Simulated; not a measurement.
# GeHTeOCl at 3 levels of theory: results, times and hardware

GeHTeOCl (SMILES [Cl][Ge-]1[OH+][Te]1) has 5 atoms, and is taken here as neutral and with spin multiplicity 1. A run at the CCSD(T)/def2-SVP level (95 basis functions) took 28 s, on 1 thread of an Intel Xeon at 2.5 GHz (Skylake/Cascade Lake). Every run below took under a minute.

Neighbour distances include: Ge–Te 2.69 Å, Te–O 2.15 Å, Ge–Cl 2.23 Å, Ge–O 2.04 Å. Single points, run with an electronic-structure code. Settings: core potential. Each one ran with 1 thread of an Intel Xeon at 2.5 GHz (Skylake/Cascade Lake).

| Method | Basis | Energy (hartree) | Correlation energy (hartree) | Wall time | Notes |
| --- | --- | --- | --- | --- | --- |
| MP2 | def2-TZVPP (185 functions) | −2878.53426 | −1.12492 | 29 s | 19 frozen orbitals |
| CCSD(T) | def2-SVP (95 functions) | −2877.56803 | −0.69119 | 28 s | 19 frozen orbitals |

No cost ratio is given, since the runs differ in settings.

Another geometry was used too. Neighbour distances include: Ge–Te 2.68 Å, Te–O 2.16 Å, Ge–Cl 2.14 Å, Ge–O 2.12 Å. Single point, computed with an electronic-structure code. Settings: def2-SVP (95 functions); no search from other starts; core potential. r²SCAN-D4 took 5.1 s on 1 thread of an Intel Xeon at 2.5 GHz (Skylake/Cascade Lake). Result: energy −2880.66671 hartree.

The CCSD(T)/def2-SVP run was launched with `dft run input.yaml --threads 1 --pin off --max-ram 2610MiB --events-out events.jsonl --progress --plain --runs-dir runs`.

Each time is the wall time of a single run on a host shared with other jobs, which makes it rough. The program was a development build of December 2026, and later builds may differ in speed. Unless noted, its times include a search for a lower state from other starts. Results belong to these settings; their convergence is not shown here.
